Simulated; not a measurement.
# CH6BO at 2 levels of theory: results, times and hardware

CH6BO (SMILES CB[OH2+]) has 9 atoms, and is taken here with a charge of +1 and with spin multiplicity 3, which need not be its ground state. A run at the PBE0/def2-TZVPD level (168 basis functions) finished in 20 s, on 1 thread of an Intel Xeon at 2.5 GHz (Skylake/Cascade Lake). Every run below took under a minute.

Neighbour distances include: B–O 1.46 Å, B–C 1.52 Å, O–H 0.98 Å, C–H 1.10 to 1.11 Å. Single point, run with an electronic-structure code. Settings: def2-TZVPD (168 functions); unrestricted. PBE0 took 20 s on 1 thread of an Intel Xeon at 2.5 GHz (Skylake/Cascade Lake). Result: energy −141.17774 hartree.

Another geometry was used too. Neighbour distances include: B–O 1.40 Å, B–C 1.54 Å, O–H 0.97 Å, C–H 1.09 Å. Single point, computed with an electronic-structure code. Settings: def2-SVP (72 functions); unrestricted; no search from other starts. r²SCAN-D4 took 5.1 s on 1 thread of an Intel Xeon at 2.5 GHz (Skylake/Cascade Lake). Result: energy −141.10288 hartree.

The PBE0/def2-TZVPD run was launched with `dft run input.yaml --threads 1 --pin off --max-ram 2610MiB --events-out events.jsonl --progress --plain --runs-dir runs`.

Times are wall-clock times, each measured once on a shared host, where other jobs can slow it. The times of the program are those of a development build of December 2026. Unless noted, its times include a search for a lower state from other starts. Results belong to these settings; their convergence is not shown here.
